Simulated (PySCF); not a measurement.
# C11H10F2: results and run times by method

C11H10F2 (SMILES C=CC1Cc2cc(C(F)F)ccc21) has 23 atoms, and is taken here as neutral and with spin multiplicity 1. A run at the PBE0/def2-SVP level (232 basis functions) took 26 s in PySCF, on 1 thread of an Intel Xeon Platinum 8375C (Ice Lake). Every run below took under five minutes.

Neighbour distances: C–F 1.36 Å, C–C 1.32 to 1.57 Å, C–H 1.08 to 1.11 Å. NMR calculation with field gradients and fields on a grid, run with PySCF 2.14.0 (with in-house routines). Settings: 6-31G* (202 functions); density fitting. ωB97X-D took 94 s on 1 thread of an Intel Xeon Platinum 8375C (Ice Lake). Result: mean C shielding 86.8 ppm, mean H shielding 26.90 ppm, HOMO–LUMO gap 10.11 eV.

The geometry is the same as above. Single point, run with PySCF 2.14.0 (with in-house routines). Settings: def2-SVP (232 functions); density fitting. PBE0 took 26 s on 1 thread of an Intel Xeon Platinum 8375C (Ice Lake). Result: energy −623.66994 hartree, HOMO–LUMO gap 6.56 eV, dipole 2.46 D.

Times are wall-clock times, each measured once on a host shared with other jobs, which makes it rough. The results hold for the settings shown, and need not be converged.
